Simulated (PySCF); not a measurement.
C5H7NO2: results and run times by method

C5H7NO2 (SMILES COc1ccc(N)o1) has 15 atoms, and is taken here as neutral and with spin multiplicity 1. An NMR calculation at the PBE0/pcSseg-1 level (171 basis functions) needed 12 s in PySCF, on 1 thread of an AMD EPYC 9R45 (Zen 5).

Neighbour distances include: C–O 1.35 to 1.41 Å, C–N 1.39 Å, C–C 1.36 to 1.43 Å, N–H 1.01 Å. NMR calculations, computed with PySCF 2.14.0 (with in-house routines). Settings: density fitting. Each one ran with 1 thread of an AMD EPYC 9R45 (Zen 5).

Method  Basis                     Mean C shielding (ppm)  Mean H shielding (ppm)  HOMO–LUMO gap (eV)  Wall time  Notes
PBE     6-311G** (186 functions)  80.9                    27.80                   4.23                11 s       continuum solvent, acetone; also field gradients and a triplet excitation
PBE0    pcSseg-1 (171 functions)  78.3                    27.65                   6.12                12 s

No cost ratio is given, since the runs differ in settings.

Each time is the wall time of a single run on a host shared with other jobs, which makes it rough. The results hold for the settings shown, and need not be converged.
